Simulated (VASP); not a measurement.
# The cost of calculations on NaCdS

The system is a crystal of composition NaCdS. A run at the r²SCAN level (6 atoms, 4×4×3 k mesh) finished in 3.7 min in VASP, with 1 MPI rank on an Intel Xeon Platinum 8375C (Ice Lake). Every run below took under five minutes.

Cell: 6 atoms, space group P4/nmm, edges of 4.406, 4.406 and 7.141 Å, angles of 90°, 23.10 Å³ per atom. Single points with forces and stress, run with VASP 6.6.1. Settings: a 4×4×3 k mesh; no spin polarisation. Hardware for each run: 1 MPI rank on an Intel Xeon Platinum 8375C (Ice Lake).

| Method | Basis | Gap (eV) | Pressure (GPa) | Largest force (eV/Å) | Wall time |
| --- | --- | --- | --- | --- | --- |
| RPBE | PAW (Cd, Na_pv, S), 500 eV | none | 2.9 | 1.410 | 53 s |
| r²SCAN | PAW (Cd, Na_pv, S), 550 eV | none | −0.4 | 1.355 | 3.7 min |

No cost ratio is given, since the runs differ in settings. The forces show that the atoms are well away from equilibrium. The time of r²SCAN includes a first step with PBE, which took 62 s.

Each step of the r²SCAN run was launched with `mpirun -np 1 vasp_std > vasp.out`.

Each time is the wall time of a single run on a shared host, where other jobs can slow it. The results hold for the settings shown, and need not be converged.
